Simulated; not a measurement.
What PBE and CCSD(T) cost for LiSi6

LiSi6 has 7 atoms, and is taken here with a charge of −1 and with spin multiplicity 1. A run at the CCSD(T)/def2-TZVPD level (275 basis functions) finished in 10 min, on 4 threads of an Arm Neoverse V1, building on an earlier run.

Neighbour distances: Si–Si 2.38 to 2.59 Å, Li–Si 2.38 Å. Single points, run with an electronic-structure code. Settings: def2-TZVPD (275 functions); no search from other starts; started from an earlier run. Each one ran with 4 threads of an Arm Neoverse V1.

Method     Energy (hartree)  Correlation energy (hartree)  HOMO–LUMO gap (eV)  Wall time  Notes
BLYP-D4    −1744.60967       –                             1.07                6.5 s
PBE-D4     −1743.74607       –                             1.23                6.5 s      also forces
r²SCAN-D4  −1744.45136       –                             1.64                12 s
HSE06-D4   −1743.84636       –                             1.73                9.5 s
LC-ωPBE    −1743.94950       –                             5.30                7.5 s
PBE0-D4    −1743.88452       –                             2.37                10 s
RPA@PBE    −1742.21769       −1.24798                      –                   12 s       30 frozen orbitals
CCSD(T)    −1741.89019       −0.84776                      –                   10 min     30 frozen orbitals

No ratio to PBE-D4 is drawn for the higher levels, since the runs differ in settings.

The CCSD(T) run was launched with:
    dft run in.yaml --threads 4 --pin off --events-out ev --progress --plain --max-ram 4787MiB

Times are wall-clock times, each measured once on a host shared with other jobs, which makes it rough. The times of the program are those of a development build of December 2026. Results belong to these settings; their convergence is not shown here.
